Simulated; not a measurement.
# How long does CCSD(T) take for CH8GeO2Si?

CH8GeO2Si (SMILES O[SiH2][CH2][GeH2][OH]) has 13 atoms, and is taken here as neutral and with spin multiplicity 1. A run at the CCSD(T)/def2-TZVPP level (295 basis functions) took 3.8 s, on one NVIDIA H100 GPU and 2 threads of an AMD EPYC 7R13 (Zen 3).

Neighbour distances include: Ge–O 1.78 Å, Ge–C 1.97 Å, Si–O 1.66 Å, Si–C 1.85 Å. Single points, computed with an electronic-structure code. Hardware for each run: one NVIDIA H100 GPU and 2 threads of an AMD EPYC 7R13 (Zen 3).

| Method | Basis | Energy (hartree) | Correlation energy (hartree) | HOMO–LUMO gap (eV) | Dipole (D) | Wall time | Notes |
| --- | --- | --- | --- | --- | --- | --- | --- |
| PBE-D4 | def2-TZVPP (295 functions) | −2559.35356 | – | 5.54 | 2.48 | 2.5 s | also forces |
| r²SCAN-D4 | def2-TZVPP (295 functions) | −2559.90645 | – | 6.36 | 2.55 | 4.0 s | also forces |
| B3LYP-D4 | def2-TZVPP (295 functions) | −2560.12840 | – | 7.40 | 2.63 | 1.9 s | also forces |
| PBE0-D4 | def2-TZVPP (295 functions) | −2559.44802 | – | 7.92 | – | 1.9 s |  |
| ωB97X-V | def2-TZVPP (295 functions) | −2559.74209 | – | 12.26 | – | 3.0 s |  |
| B2PLYP | def2-TZVPP (295 functions) | −2559.41231 | – | – | – | 2.5 s | 17 frozen orbitals |
| MP2 | def2-QZVPP (570 functions) | −2558.16457 | −1.37196 | – | – | 4.3 s | 17 frozen orbitals |
| CCSD(T) | def2-TZVPP (295 functions) | −2557.85576 | −1.12366 | – | – | 3.8 s | 17 frozen orbitals |

No ratio to PBE-D4/def2-TZVPP is drawn for the higher levels, because of different settings or a GPU on a shared host.

The CCSD(T)/def2-TZVPP run was launched with `dft run in.yaml --threads 2 --pin off --events-out ev --progress --plain --max-ram 22528MiB --backend cuda --devices 0, --max-vram 18GiB`.

Times are wall-clock times, each measured once on a shared host, where other jobs can slow it. Other jobs may have used the GPU too. The times of the program are those of a development build of December 2026. Unless noted, its times include a search for a lower state from other starts. The results hold for the settings shown, and need not be converged.
